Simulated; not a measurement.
# What PBE and r²SCAN cost for Ru5Ir

The system is a crystal of composition Ru5Ir. A run at the r²SCAN level (6 atoms, 14×14×4 k mesh) needed 84 s, on 4 threads of an Arm Neoverse N1. Every run below took under five minutes.

Cell: 6 atoms, space group P4/mmm, edges of 2.698, 2.698 and 11.479 Å, angles of 90°, 13.93 Å³ per atom. Single points with forces and stress, computed with an electronic-structure code. Settings: no spin polarisation. Hardware for each run: 4 threads of an Arm Neoverse N1.
- LDA (plane waves to 420 eV with PAW; 14×14×4 mesh; also bands on a path, DOS, Bader charges, populations and fields on a grid): 52 s; no gap, pressure −16.4 GPa, largest force 0.012 eV/Å
- PBE (plane waves to 420 eV with PAW; 6×6×2 mesh): 2.5 s; no gap, pressure 0.9 GPa, largest force 0.084 eV/Å
- r²SCAN (plane waves to 500 eV with PAW; 14×14×4 mesh; also bands on a path, DOS, Bader charges and populations): 84 s; no gap, pressure −6.5 GPa, largest force 0.010 eV/Å

No ratio to PBE is drawn for r²SCAN, since the runs differ in settings.

The r²SCAN run was launched with `dft run input.yaml --threads 4 --pin off --max-ram 8192MiB --backend cpu --events-out ev --progress --plain --runs-dir out`.

Times are wall-clock times, each measured once on a host shared with other jobs, which makes it rough. The times of the program are those of a development build of December 2026. The results hold for the settings shown, and need not be converged.
